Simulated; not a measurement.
# What PBE and HSE06 cost for MgLaO3

The system is a crystal of composition MgLaO3. A run at the HSE06 level (5 atoms, 6×6×6 k mesh) finished in 93 s, on one NVIDIA H100 GPU and 2 threads of an AMD EPYC 7R13 (Zen 3). Every run below took under five minutes.

Cell: 5 atoms, space group Pm-3m, edges of 3.946 Å, angles of 90°, 12.29 Å³ per atom. Single points with forces and stress, run with an electronic-structure code. Settings: no spin polarisation.

| Method | Basis | k mesh | Gap (eV) | Pressure (GPa) | Wall time | Hardware | Notes |
| --- | --- | --- | --- | --- | --- | --- | --- |
| PBE | PAW, 420 eV | 7×7×7 | none | −0.5 | 3.0 s | 2 threads, Intel Xeon at 2.5 GHz (Skylake/Cascade Lake) | also fields on a grid |
| PBEsol | PAW, 420 eV | 7×7×7 | none | −5.8 | 5.9 s | 1 thread, Intel Xeon at 2.3 GHz | also bands on a path and band characters |
| r²SCAN | PAW, 500 eV | 7×7×7 | none | −3.9 | 6.4 s | 2 threads, Arm Neoverse V2 | also bands on a path |
| HSE06 | PAW, 420 eV | 6×6×6 | none | −4.3 | 93 s | 1 × NVIDIA H100 + 2 threads, AMD EPYC 7R13 (Zen 3) | also bands on a path |
| PBE0 | PAW, 420 eV | 6×6×6 | none | −4.7 | 35 s | 1 × NVIDIA H100 + 2 threads, AMD EPYC 7R13 (Zen 3) | also fields on a grid |

No ratio to PBE is drawn for r²SCAN, HSE06 or PBE0, since the runs differ in hardware and settings.

The starting cell is the same as above. Relaxations of cell and atoms, computed with an electronic-structure code. Settings: a 7×7×7 k mesh; no spin polarisation. Each run used 2 threads of an Arm Neoverse V2.

| Method | Basis | Relaxed volume (Å³/atom) | Gap (eV) | Wall time |
| --- | --- | --- | --- | --- |
| LDA | PAW, 420 eV | 11.38 | none | 8.3 s |
| r²SCAN | PAW, 500 eV | 11.96 | none | 17 s |

No ratio is drawn from the two times, since the runs differ in settings.

The r²SCAN (relaxation) run was launched with `dft run input.yaml --threads 2 --pin off --max-ram 5632MiB --backend cpu --events-out ev --progress --plain --runs-dir out`.

Each time is the wall time of a single run on a host shared with other jobs, which makes it rough. Other jobs may have used the GPU too. The program was a development build of December 2026, and later builds may differ in speed. Some runs may not have reached the lowest state. The results hold for the settings shown, and need not be converged.
